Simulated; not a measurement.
# Timings for C3H10InN: LDA, CCSD(T) and more

C3H10InN (SMILES CC[N](C)[InH2]) has 15 atoms, and is taken here as neutral and with spin multiplicity 1. A run at the CCSD(T)/def2-TZVPP level (314 basis functions) needed 6.5 min, on 8 threads of an Arm Neoverse V2.

Neighbour distances include: In–N 2.02 Å, C–N 1.44 Å, C–C 1.51 Å, In–H 1.71 to 1.72 Å. Single points, computed with an electronic-structure code. Settings: def2-TZVPP (314 functions); core potential.

| Method | Energy (hartree) | Correlation energy (hartree) | HOMO–LUMO gap (eV) | Dipole (D) | Wall time | Hardware | Notes |
| --- | --- | --- | --- | --- | --- | --- | --- |
| LDA | −363.34333 | – | 2.96 | – | 1.8 s | 8 threads, Arm Neoverse V2 |  |
| revPBE-D4 | −365.28760 | – | 3.03 | – | 1.9 s | 8 threads, Arm Neoverse V2 |  |
| B97M-V | −365.26041 | – | 3.25 | – | 8.5 s | 8 threads, Arm Neoverse V2 |  |
| r²SCAN-D4 | −365.22440 | – | 3.41 | 0.65 | 4.4 s | 8 threads, Arm Neoverse V2 | also forces |
| HSE06-D4 | −365.04006 | – | 4.03 | – | 3.1 s | 8 threads, Arm Neoverse V2 |  |
| PBE0-D4 | −365.05305 | – | 4.78 | – | 2.9 s | 8 threads, Arm Neoverse V2 |  |
| ωB97X-V | −365.18976 | – | 8.73 | – | 7.0 s | 8 threads, Arm Neoverse V2 |  |
| PBE-QIDH | −364.81725 | – | – | – | 6.0 s | 8 threads, Arm Neoverse V2 | 8 frozen orbitals |
| MP2 | −364.15855 | −1.04710 | – | – | 7.0 s | 4 threads, Arm Neoverse V2 | 8 frozen orbitals |
| RPA@PBE | −364.73419 | −1.69003 | – | – | 7.0 s | 8 threads, Arm Neoverse V2 | 8 frozen orbitals |
| CCSD(T) | −364.24166 | −1.13021 | – | – | 6.5 min | 8 threads, Arm Neoverse V2 | 8 frozen orbitals |

On like hardware and at like settings, PBE-QIDH took about 3.4 times as long as LDA, RPA@PBE about 3.9 times and CCSD(T) about 220 times. No ratio to LDA is drawn for r²SCAN-D4 or MP2, since the runs differ in hardware or settings. MP2 gives 93 % of the correlation energy of CCSD(T).

The CCSD(T) run was launched with `dft run in.yaml --threads 8 --pin off --events-out ev --progress --plain --max-ram 18278MiB`.

Each time is the wall time of a single run on a shared host, where other jobs can slow it. The program was a development build of December 2026, and later builds may differ in speed. Unless noted, its times include a search for a lower state from other starts. Results belong to these settings; their convergence is not shown here.
